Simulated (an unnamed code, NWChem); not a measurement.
# Timings for GeH3OF: SVWN5 and B3LYP

GeH3OF has 6 atoms, and is taken here as neutral and with spin multiplicity 1. A geometry optimisation at the B3LYP/def2-SVP level (75 basis functions) took 35 s in the unnamed code, on 1 thread of an Intel Xeon 6975P-C (Granite Rapids).

Neighbour distances at the start: Ge–F 1.76 Å, Ge–H 1.63 Å, O–H 0.97 to 0.99 Å. No bond of normal length joins GeHF and H2O, which come within 2.76 Å. Geometry optimisation, computed with the unnamed code. Settings: def2-SVP (75 functions). B3LYP took 35 s on 1 thread of an Intel Xeon 6975P-C (Granite Rapids). Result: energy −2253.54167 hartree, dipole 2.57 D.

Another geometry was used too. Neighbour distances: Ge–F 1.76 Å, Ge–H 1.61 Å, O–H 0.96 Å. No bond of normal length joins H2O and GeHF, which come within 2.86 Å. Single point, computed with NWChem 7.3.0. Settings: def2-TZVP (128 functions), SVWN5. Result: energy −2249.61384 hartree, dipole 0.49 D.

The B3LYP/def2-SVP run was launched with `dft run input.yaml --threads 1 --pin off --max-ram 2048MiB --backend cpu --events-out ev --progress --plain --runs-dir out`.

Times are wall-clock times, each measured once on a host shared with other jobs, which makes it rough. The times of the unnamed code are those of a development build of December 2026. Unless noted, its times include a search for a lower state from other starts. The results hold for the settings shown, and need not be converged.
